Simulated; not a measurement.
LaAl47N47: results and run times by method

The system is a supercell of composition LaAl47N47. A run at the r²SCAN level (95 atoms, 1×1×1 shifted k mesh) needed 64 s, on 8 threads of an Arm Neoverse V1. Every run below took under five minutes.

Starting cell: 95 atoms, edges of 10.842, 10.842 and 10.035 Å, angles of 90°, 90° and 120°, 10.75 Å³ per atom. Relaxation of the atoms, run with an electronic-structure code. Settings: plane waves to 420 eV with PAW (an earlier set); a 1×1×1 shifted k mesh; spin-polarised; total moment held. PBE took 2.8 min on 8 threads of an Arm Neoverse V1. Result: gap 0.66 eV, net moment 1.00 μB.

Cell: 95 atoms, edges of 10.842, 10.842 and 10.035 Å, angles of 90°, 90° and 120°, 10.75 Å³ per atom. Its atoms' positions may differ from those above. Single point with forces, run with an electronic-structure code. Settings: plane waves to 500 eV with PAW (an earlier set); a 1×1×1 shifted k mesh; spin-polarised; total moment held. r²SCAN took 64 s on 8 threads of an Arm Neoverse V1. Result: gap 1.16 eV, largest force 0.179 eV/Å, net moment 1.00 μB.

The r²SCAN run was launched with:
    dft run input.yaml --threads 8 --pin off --max-ram 19783MiB --backend cpu --events-out ev --progress --plain --runs-dir out

Times are wall-clock times, each measured once on a host shared with other jobs, which makes it rough. The times of the program are those of a development build of December 2026. With spin, its times can include a search for a lower state. Gaps lie between the cell's highest filled and lowest empty level on the k mesh. The results hold for the settings shown, and need not be converged.
